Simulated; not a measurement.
# The cost of calculations on C5H8FO2

C5H8FO2 (SMILES C[O+]1CCC(F)C1=O) has 16 atoms, and is taken here with a charge of +1 and with spin multiplicity 1. A run at the CCSD(T)/def2-SVP level (152 basis functions) took 46 s, on 4 threads of an Arm Neoverse V2. Every run below took under a minute.

Neighbour distances: C–F 1.38 Å, C–O 1.17 to 1.57 Å, C–C 1.52 to 1.53 Å, C–H 1.10 to 1.11 Å. Single points, computed with an electronic-structure code. Each run used 4 threads of an Arm Neoverse V2.

| Method | Basis | Energy (hartree) | Correlation energy (hartree) | Wall time | Notes |
| --- | --- | --- | --- | --- | --- |
| MP2 | def2-TZVPP (360 functions) | −444.57559 | −1.52668 | 9.3 s | 8 frozen orbitals |
| CCSD(T) | def2-SVP (152 functions) | −443.84589 | −1.31742 | 46 s | 8 frozen orbitals |

No cost ratio is given, since the runs differ in settings.

Another geometry was used too. Neighbour distances: C–F 1.37 Å, C–O 1.16 to 1.48 Å, C–C 1.52 to 1.53 Å, C–H 1.09 to 1.10 Å. Single point, run with an electronic-structure code. Settings: def2-SVP (152 functions); no search from other starts. r²SCAN-D4 took 1.8 s on 4 threads of an Arm Neoverse V2. Result: energy −444.75809 hartree.

The CCSD(T)/def2-SVP run was launched with `dft run input.yaml --threads 4 --pin off --max-ram 7830MiB --events-out events.jsonl --progress --plain --runs-dir runs`.

Times are wall-clock times, each measured once on a host shared with other jobs, which makes it rough. The times of the program are those of a development build of December 2026. Unless noted, its times include a search for a lower state from other starts. Results belong to these settings; their convergence is not shown here.
